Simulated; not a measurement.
# C2H5F3Si: results and run times by method

C2H5F3Si has 11 atoms, and is taken here with a charge of +1 and with spin multiplicity 2. A run at the B2GP-PLYP/def2-mTZVPP level (162 basis functions) took 12 s, on 4 threads of an Intel Xeon Platinum 8488C (Sapphire Rapids).

Neighbour distances: Si–F 1.60 to 1.61 Å, Si–C 1.84 Å, C–C 1.53 Å, C–H 1.10 Å. Single point, run with an electronic-structure code. Settings: def2-SVPD (173 functions); unrestricted. PBE0 took 6.0 s on 2 threads of an Intel Xeon 6975P-C (Granite Rapids). Result: energy −667.15466 hartree.

Another geometry was used too. Neighbour distances: Si–F 1.58 Å, Si–C 1.83 Å, C–C 1.53 Å, C–H 1.09 to 1.10 Å. Single point with forces, computed with an electronic-structure code. Settings: def2-mTZVPP (162 functions); unrestricted. B2GP-PLYP (10 frozen orbitals) took 12 s on 4 threads of an Intel Xeon Platinum 8488C (Sapphire Rapids). Result: energy −667.67148 hartree.

The B2GP-PLYP/def2-mTZVPP run was launched with `dft run in.yaml --threads 4 --pin off --events-out ev --progress --plain --max-ram 10444MiB`.

Each time is the wall time of a single run on a host shared with other jobs, which makes it rough. The times of the program are those of a development build of December 2026. Unless noted, its times include a search for a lower state from other starts. The results hold for the settings shown, and need not be converged.
